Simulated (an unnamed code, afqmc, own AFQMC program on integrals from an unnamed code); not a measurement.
# How long does CCSD(T) take for CH5O2STi?

CH5O2STi has 10 atoms, and is taken here as neutral and with spin multiplicity 2. A run at the CCSD(T)/def2-TZVPP level (269 basis functions) finished in 42 s in the unnamed code, on one NVIDIA H100 GPU and 1 thread of an AMD EPYC 7R13 (Zen 3).

Neighbour distances include: Ti–S 2.31 Å, Ti–O 1.77 to 1.78 Å, C–S 1.83 Å, O–H 0.96 Å. Single points, run with the unnamed code. Settings: unrestricted. Hardware for each run: one NVIDIA H100 GPU and 1 thread of an AMD EPYC 7R13 (Zen 3).

| Method | Basis | Energy (hartree) | Correlation energy (hartree) | Wall time | Notes |
| --- | --- | --- | --- | --- | --- |
| PBE | def2-TZVP (205 functions) | −1438.85503 | – | 6.5 s |  |
| r²SCAN | def2-TZVP (205 functions) | −1439.30576 | – | 6.0 s |  |
| B3LYP | def2-TZVP (205 functions) | −1439.49506 | – | 6.0 s |  |
| PBE0 | def2-TZVP (205 functions) | −1438.90178 | – | 8.5 s |  |
| ωB97M-V | def2-TZVP (205 functions) | −1439.29900 | – | 14 s |  |
| B2PLYP | def2-TZVP (205 functions) | −1438.93591 | – | 8.0 s | 17 frozen orbitals |
| MP2 | def2-QZVPP (484 functions) | −1437.76410 | −1.01962 | 14 s | 17 frozen orbitals |
| CCSD(T) | def2-TZVPP (269 functions) | −1437.73232 | −1.02349 | 42 s | 17 frozen orbitals |

No ratio to PBE/def2-TZVP is drawn for the higher levels, because of different settings or searches for a lower state.

The geometry is the same as above. Single point, computed with afqmc (an in-house AFQMC program). Settings: def2-SVP (116 functions); unrestricted; 31 correlated electrons; integrals made beforehand. AFQMC/CISD (phaseless, with the CISD trial state; statistical error 0.78 millihartree) result: energy −1437.02606 hartree.

The CCSD(T)/def2-TZVPP run was launched with `dft run in.yaml --threads 1 --pin off --events-out ev --progress --plain --max-ram 15360MiB --backend cuda --devices 0, --max-vram 18GiB`.

Each time is the wall time of a single run on a shared host, where other jobs can slow it. Other jobs may have used the GPU too. The times of the unnamed code are those of a development build of December 2026. Unless noted, its times include a search for a lower state from other starts. Results belong to these settings; their convergence is not shown here.
